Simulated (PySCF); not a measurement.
C2H8GeN2O2 at 2 levels of theory: results, times and hardware

C2H8GeN2O2 (SMILES [NH2][Ge]1([NH2])[O]CC[O]1) has 15 atoms, and is taken here as neutral and with spin multiplicity 1. An NMR calculation at the PBE0/pcSseg-1 level (183 basis functions) needed 18 s in PySCF, on 1 thread of an Intel Xeon 6975P-C (Granite Rapids). Every run below took under a minute.

Neighbour distances include: Ge–O 1.80 Å, Ge–N 1.81 Å, C–O 1.40 Å, C–C 1.54 Å. NMR calculations, run with PySCF 2.14.0 (with in-house routines). Settings: density fitting. Each run used 1 thread of an Intel Xeon 6975P-C (Granite Rapids).

Method  Basis                     Mean C shielding (ppm)  Mean H shielding (ppm)  HOMO–LUMO gap (eV)  Wall time  Notes
OPBE    def2-SVP (156 functions)  132.0                   29.65                   5.57                22 s       also fields on a grid
PBE0    pcSseg-1 (183 functions)  119.3                   29.40                   7.74                18 s       also field gradients

No ratio is drawn from the two times, since the runs differ in settings.

Each time is the wall time of a single run on a host shared with other jobs, which makes it rough. Results belong to these settings; their convergence is not shown here.
